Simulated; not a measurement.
# What r²SCAN and CCSD(T) cost for C5HF3O

C5HF3O (SMILES O=c1cc1C(F)=C(F)F) has 10 atoms, and is taken here as neutral and with spin multiplicity 1. A run at the CCSD(T)/def2-SVP level (131 basis functions) finished in 35 s, on 4 threads of an Arm Neoverse V1.

Neighbour distances: C–F 1.30 to 1.34 Å, C–O 1.20 Å, C–C 1.35 to 1.46 Å, C–H 1.09 Å. Single points, computed with an electronic-structure code. Hardware for each run: 4 threads of an Arm Neoverse V1.

| Method | Basis | Energy (hartree) | Correlation energy (hartree) | Wall time | Notes |
| --- | --- | --- | --- | --- | --- |
| MP2 | def2-TZVPP (293 functions) | −564.91095 | −1.71258 | 8.1 s | 9 frozen orbitals |
| CCSD(T) | def2-SVP (131 functions) | −563.93109 | −1.41687 | 35 s | 9 frozen orbitals |

No cost ratio is given, since the runs differ in settings.

Another geometry was used too. Neighbour distances: C–F 1.31 to 1.35 Å, C–O 1.19 Å, C–C 1.34 to 1.45 Å, C–H 1.07 Å. Single point, computed with an electronic-structure code. Settings: def2-SVP (131 functions); no search from other starts. r²SCAN-D4 took 1.6 s on 4 threads of an Arm Neoverse V1. Result: energy −565.06008 hartree.

The CCSD(T)/def2-SVP run was launched with `dft run input.yaml --threads 4 --pin off --max-ram 7830MiB --events-out events.jsonl --progress --plain --runs-dir runs`.

Each time is the wall time of a single run on a host shared with other jobs, which makes it rough. The times of the program are those of a development build of December 2026. Unless noted, its times include a search for a lower state from other starts. The results hold for the settings shown, and need not be converged.
